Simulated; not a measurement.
# What PBE and r²SCAN cost for LiZn47O48

The system is a supercell of composition LiZn47O48 with a charge of +1 per cell. A run at the r²SCAN level (96 atoms, 1×1×1 k mesh) finished in 7.8 s, on one NVIDIA H100 GPU and 4 threads of an AMD EPYC 7R13 (Zen 3).

Cell: 96 atoms, edges of 11.362, 11.362 and 10.588 Å, angles of 90°, 90° and 120°, 12.33 Å³ per atom. Single points with forces, computed with an electronic-structure code. Settings: a 1×1×1 k mesh; spin-polarised; total moment held. Hardware for each run: one NVIDIA H100 GPU and 4 threads of an AMD EPYC 7R13 (Zen 3).

| Method | Basis | Gap (eV) | Largest force (eV/Å) | Net moment (μB) | Wall time | Notes |
| --- | --- | --- | --- | --- | --- | --- |
| PBE | PAW (an earlier set), 420 eV | 0.06 | 0.012 | 2.00 | 5.8 s | started from an earlier run |
| r²SCAN | PAW (an earlier set), 500 eV | 0.09 | 0.216 | 2.00 | 7.8 s |  |

No cost ratio is given, since the runs differ in settings.

Times are wall-clock times, each measured once on a host shared with other jobs, which makes it rough. Other jobs may have used the GPU too. The times of the program are those of a development build of December 2026. With spin, its times can include a search for a lower state. Gaps lie between the cell's highest filled and lowest empty level on the k mesh. Results belong to these settings; their convergence is not shown here.
